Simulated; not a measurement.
# What PBE and HSE06 cost for CuSi11N16H

The system is a supercell of composition CuSi11N16H with a charge of −1 per cell. A run at the HSE06 level (29 atoms, 1×1×1 shifted k mesh) finished in 38 s, on 8 threads of an Intel Xeon Platinum 8488C (Sapphire Rapids), building on an earlier run. Every run below took under a minute.

Cell: 29 atoms, edges of 7.663, 7.663 and 5.852 Å, angles of 90°, 90° and 120°, 10.26 Å³ per atom. Single points with forces, computed with an electronic-structure code. Settings: a 1×1×1 shifted k mesh; spin-polarised; total moment held. Hardware for each run: 8 threads of an Intel Xeon Platinum 8488C (Sapphire Rapids).

| Method | Basis | Gap (eV) | Largest force (eV/Å) | Net moment (μB) | Wall time | Notes |
| --- | --- | --- | --- | --- | --- | --- |
| PBE | PAW (an earlier set), 550 eV | 0.46 | 0.025 | 1.00 | 4.2 s |  |
| r²SCAN | PAW (an earlier set), 500 eV | 0.89 | 0.382 | 1.00 | 6.6 s |  |
| HSE06 | PAW (an earlier set), 420 eV | 2.96 | 0.374 | 1.00 | 38 s | started from an earlier run; also populations, field gradients and analysis of states |

No ratio to PBE is drawn for r²SCAN or HSE06, since the runs differ in settings.

The HSE06 run was launched with `dft run input.yaml --threads 8 --pin off --max-ram 19783MiB --backend cpu --events-out ev --progress --plain --runs-dir out`.

Times are wall-clock times, each measured once on a host shared with other jobs, which makes it rough. The program was a development build of December 2026, and later builds may differ in speed. With spin, its times can include a search for a lower state. Gaps lie between the cell's highest filled and lowest empty level on the k mesh. The 1×1×1 mesh is coarse, and a denser one would cost more. Results belong to these settings; their convergence is not shown here.
